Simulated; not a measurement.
# Timings for CHNaSn: HF and r²SCAN

CHNaSn (SMILES [C+]1=[SnH][Na-]1) has 4 atoms, and is taken here as neutral and with spin multiplicity 1. A run at the r²SCAN-D4/def2-SVP level (60 basis functions) needed 1.2 s, on 2 threads of an Arm Neoverse V1. Every run below took under ten seconds.

Neighbour distances: Na–Sn 3.49 Å, Sn–C 1.94 Å, Na–C 2.32 Å, Sn–H 1.88 Å. Single points, computed with an electronic-structure code. Each run used 2 threads of an Arm Neoverse V1.
- r²SCAN-D4 (def2-SVP, 60 functions; no search from other starts; core potential): 1.2 s; energy −415.07150 hartree
- HF (STO-3G, 42 functions): 0.32 s; energy −6160.85490 hartree

No cost ratio is given, since the runs differ in settings.

The r²SCAN-D4/def2-SVP run was launched with `dft run input.yaml --threads 2 --pin off --max-ram 4350MiB --events-out events.jsonl --progress --plain --runs-dir runs`.

Times are wall-clock times, each measured once on a shared host, where other jobs can slow it. The times of the program are those of a development build of December 2026. Unless noted, its times include a search for a lower state from other starts. The results hold for the settings shown, and need not be converged.
